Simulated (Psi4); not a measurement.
# What PBE and MP2 cost for C7H16

C7H16 has 23 atoms, and is taken here with a charge of +1 and with spin multiplicity 2. A run at the MP2/def2-SVP level (178 basis functions) needed 4.2 min in Psi4, on 1 thread of an AMD EPYC 7B13 (Zen 3).

Neighbour distances: C–C 1.52 to 1.54 Å, C–H 1.09 to 1.10 Å. Single points, computed with Psi4 1.11. Settings: def2-SVP (178 functions); unrestricted; density fitting.

| Method | Energy (hartree) | Correlation energy (hartree) | Wall time | Hardware | Notes |
| --- | --- | --- | --- | --- | --- |
| PBE | −275.41697 | – | 5.0 min | 1 thread, AMD EPYC 7B13 (Zen 3) | also forces |
| TPSS | −275.87880 | – | 7.6 min | 1 thread, AMD EPYC 9B45 (Zen 5) | also forces |
| HF | −273.82812 | – | 3.5 min | 1 thread, AMD EPYC 7B13 (Zen 3) |  |
| CAM-B3LYP | −275.61201 | – | 8.2 min | 1 thread, Intel Xeon Platinum 8259CL (Cascade Lake) | also forces |
| PBE0 | −275.46930 | – | 7.0 min | 1 thread, Intel Xeon Platinum 8223CL (Skylake/Cascade Lake) |  |
| TPSSh | −275.85369 | – | 21 min | 1 thread, Intel Xeon Platinum 8259CL (Cascade Lake) | also forces |
| B2PLYP | −275.44636 | – | 7.8 min | 1 thread, Intel Xeon Platinum 8259CL (Cascade Lake) | 7 frozen orbitals; density fitting for correlation |
| MP2 | −274.83231 | −1.00419 | 4.2 min | 1 thread, AMD EPYC 7B13 (Zen 3) | 7 frozen orbitals; density fitting for correlation |

No ratio to PBE is drawn for the higher levels, since the runs differ in hardware or settings.

The MP2 run was launched with `python run.py`.

Each time is the wall time of a single run on a host shared with other jobs, which makes it rough. Results belong to these settings; their convergence is not shown here.
